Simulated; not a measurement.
# Timings for C7H6O5SW: PBE, PBE0 and more

C7H6O5SW has 20 atoms, and is taken here with a charge of +1 and with spin multiplicity 2. A run at the PBE0-D4/def2-SVP level (248 basis functions) finished in 41 s, on 4 threads of an Arm Neoverse V2. Every run below took under five minutes.

Neighbour distances include: W–S 2.60 Å, W–C 2.01 to 2.07 Å, C–S 1.82 Å, C–O 1.16 to 1.17 Å. Single points, computed with an electronic-structure code. Settings: def2-SVP (248 functions); unrestricted; no search from other starts; core potential. Hardware for each run: 4 threads of an Arm Neoverse V2.
- PBE-D4 (started from an earlier run): 37 s; energy −1110.21150 hartree
- r²SCAN-D4 (started from an earlier run): 85 s; energy −1110.68756 hartree
- PBE0-D4: 41 s; energy −1110.15267 hartree

No ratio to PBE-D4 is drawn for r²SCAN-D4 or PBE0-D4, because of different settings or a start from an earlier run.

The PBE0-D4 run was launched with `dft run in.yaml --threads 4 --pin off --events-out ev --progress --plain --max-ram 6963MiB`.

Each time is the wall time of a single run on a host shared with other jobs, which makes it rough. The times of the program are those of a development build of December 2026. Results belong to these settings; their convergence is not shown here.
